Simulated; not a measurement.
SnSiN2H6O: results and run times by method

SnSiN2H6O has 11 atoms, and is taken here as neutral and with spin multiplicity 1. A run at the CCSD(T)/def2-TZVPP level (269 basis functions) took 6.7 min, on 4 threads of an Arm Neoverse V1. Every run below took under ten minutes.

Neighbour distances include: Sn–Si 2.72 Å, Sn–O 2.01 Å, Sn–N 2.00 to 2.02 Å, Si–O 1.65 Å. Single points, run with an electronic-structure code. Settings: core potential. Each run used 4 threads of an Arm Neoverse V1.

Method      Basis                       Energy (hartree)  Correlation energy (hartree)  HOMO–LUMO gap (eV)  Dipole (D)  Wall time  Notes
LDA         def2-TZVPP (269 functions)  −689.35222        –                             4.31                –           1.6 s
revPBE-D4   def2-TZVPP (269 functions)  −692.24724        –                             4.42                –           2.6 s
B97M-V      def2-TZVPP (269 functions)  −692.19269        –                             4.97                –           12 s
r²SCAN-D4   def2-TZVPP (269 functions)  −692.26501        –                             5.01                2.74        7.0 s      also forces
HF          def2-mTZVP (138 functions)  −689.66492        –                             –                   2.72        1.6 s      also forces
HSE06-D4    def2-TZVPP (269 functions)  −691.96671        –                             5.87                –           4.7 s
PBE0-D4     def2-TZVPP (269 functions)  −691.98441        –                             6.64                –           4.3 s
r²SCANh-D4  def2-TZVPP (269 functions)  −692.24038        –                             5.86                –           7.5 s
PBE-QIDH    def2-TZVPP (269 functions)  −691.67748        –                             –                   –           8.5 s      12 frozen orbitals
MP2         def2-QZVPP (503 functions)  −691.11676        −1.37942                      –                   –           29 s       12 frozen orbitals
RPA@PBE     def2-TZVPP (269 functions)  −691.34581        −1.70857                      –                   –           9.5 s      12 frozen orbitals
CCSD(T)     def2-TZVPP (269 functions)  −690.88250        −1.16700                      –                   –           6.7 min    12 frozen orbitals

With matching settings and hardware, PBE-QIDH/def2-TZVPP took about 5.3 times as long as LDA/def2-TZVPP, RPA@PBE/def2-TZVPP about 5.9 times and CCSD(T)/def2-TZVPP about 250 times. No ratio to LDA/def2-TZVPP is drawn for r²SCAN-D4/def2-TZVPP or MP2/def2-QZVPP, since the runs differ in settings.

The CCSD(T)/def2-TZVPP run was launched with:
    dft run in.yaml --threads 4 --pin off --events-out ev --progress --plain --max-ram 10444MiB

Each time is the wall time of a single run on a host shared with other jobs, which makes it rough. The program was a development build of December 2026, and later builds may differ in speed. Unless noted, its times include a search for a lower state from other starts. Results belong to these settings; their convergence is not shown here.
